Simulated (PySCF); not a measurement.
# How long does B3LYP take for C7H12SSi?

C7H12SSi (SMILES C#CC(CC)=C(C)S[SiH3]) has 21 atoms, and is taken here as neutral and with spin multiplicity 1. An NMR calculation at the B3LYP/pcSseg-1 level (227 basis functions) needed 87 s in PySCF, on 1 thread of an Arm Neoverse N1. Every run below took under five minutes.

Neighbour distances include: Si–S 2.15 Å, C–S 1.80 Å, C–C 1.21 to 1.52 Å, Si–H 1.49 Å. NMR calculations, run with PySCF 2.14.0 (with in-house routines). Settings: pcSseg-1 (227 functions); density fitting. Each one ran with 1 thread of an Arm Neoverse N1.

| Method | Mean C shielding (ppm) | Mean H shielding (ppm) | HOMO–LUMO gap (eV) | Wall time | Notes |
| --- | --- | --- | --- | --- | --- |
| B3LYP | 102.0 | 28.82 | 5.24 | 87 s |  |
| PBE0 | 107.5 | 28.68 | 5.63 | 91 s | also field gradients |

No cost ratio is given, since the runs differ in settings.

Times are wall-clock times, each measured once on a host shared with other jobs, which makes it rough. Results belong to these settings; their convergence is not shown here.
